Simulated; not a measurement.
# Timings for C2H10B4Si: PBE, CCSD(T) and more

C2H10B4Si has 17 atoms, and is taken here as neutral and with spin multiplicity 1. A run at the CCSD(T)/def2-SVP level (152 basis functions) needed 28 s, on 4 threads of an Arm Neoverse V1, building on an earlier run. Every run below took under a minute.

Neighbour distances include: B–Si 2.02 Å, C–C 1.43 Å, B–C 1.53 to 1.75 Å, B–B 1.74 to 1.80 Å. Single points, run with an electronic-structure code. Settings: no search from other starts; started from an earlier run. Each one ran with 4 threads of an Arm Neoverse V1.

| Method | Basis | Energy (hartree) | Correlation energy (hartree) | HOMO–LUMO gap (eV) | Dipole (D) | Wall time | Notes |
| --- | --- | --- | --- | --- | --- | --- | --- |
| LDA | def2-TZVP (283 functions) | −468.12724 | – | 5.06 | – | 2.5 s |  |
| PBE-D4 | def2-TZVP (283 functions) | −470.76857 | – | 5.09 | 1.68 | 4.9 s | also forces |
| r²SCAN-D4 | def2-TZVP (283 functions) | −471.04781 | – | 5.46 | – | 8.0 s |  |
| CAM-B3LYP-D4 | def2-TZVP (283 functions) | −471.06764 | – | 9.39 | – | 6.5 s |  |
| PBE0-D4 | def2-TZVP (283 functions) | −470.84049 | – | 7.05 | – | 6.5 s |  |
| PBE-QIDH | def2-TZVP (283 functions) | −470.70188 | – | – | – | 11 s | 11 frozen orbitals |
| MP2 | def2-TZVP (283 functions) | −470.14331 | −0.89546 | – | – | 6.0 s | 11 frozen orbitals |
| CCSD(T) | def2-SVP (152 functions) | −469.83797 | −0.87399 | – | – | 28 s | 11 frozen orbitals |

No ratio to PBE-D4/def2-TZVP is drawn for the higher levels, since the runs differ in settings.

The CCSD(T)/def2-SVP run was launched with `dft run in.yaml --threads 4 --pin off --events-out ev --progress --plain --max-ram 4787MiB`.

Each time is the wall time of a single run on a host shared with other jobs, which makes it rough. The program was a development build of December 2026, and later builds may differ in speed. The results hold for the settings shown, and need not be converged.
